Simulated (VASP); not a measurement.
# The cost of calculations on Ti2RuC3

The system is a crystal of composition Ti2RuC3. A run at the r²SCAN level (6 atoms, 14×14×14 k mesh) needed 3.0 h in VASP, with 1 MPI rank on an AMD EPYC (Zen 5).

Cell: 6 atoms, space group I4/mmm, edges of 6.801 Å, angles of 154°, 154° and 37°, 10.03 Å³ per atom. Single points with forces and stress, computed with VASP 6.6.1. Settings: a 14×14×14 k mesh; no spin polarisation.

| Method | Basis | Gap (eV) | Pressure (GPa) | Largest force (eV/Å) | Wall time | Hardware |
| --- | --- | --- | --- | --- | --- | --- |
| PBE | PAW (C, Ru_pv, Ti_sv), 520 eV | none | 0.2 | 0.008 | 25 min | 1 MPI rank, Intel Xeon 6975P-C (Granite Rapids) |
| r²SCAN | PAW (C, Ru_pv, Ti_sv), 660 eV | none | −0.7 | 0.060 | 3.0 h | 1 MPI rank, AMD EPYC (Zen 5) |

No ratio is drawn from the two times, since the runs differ in hardware and settings. The time of r²SCAN includes a first step with PBE, which took 38 min. A busy host probably lengthened the run of PBE.

Each step of the r²SCAN run was launched with `mpirun -np 1 vasp_std > vasp.out`.

Each time is the wall time of a single run on a shared host, where other jobs can slow it. Results belong to these settings; their convergence is not shown here.
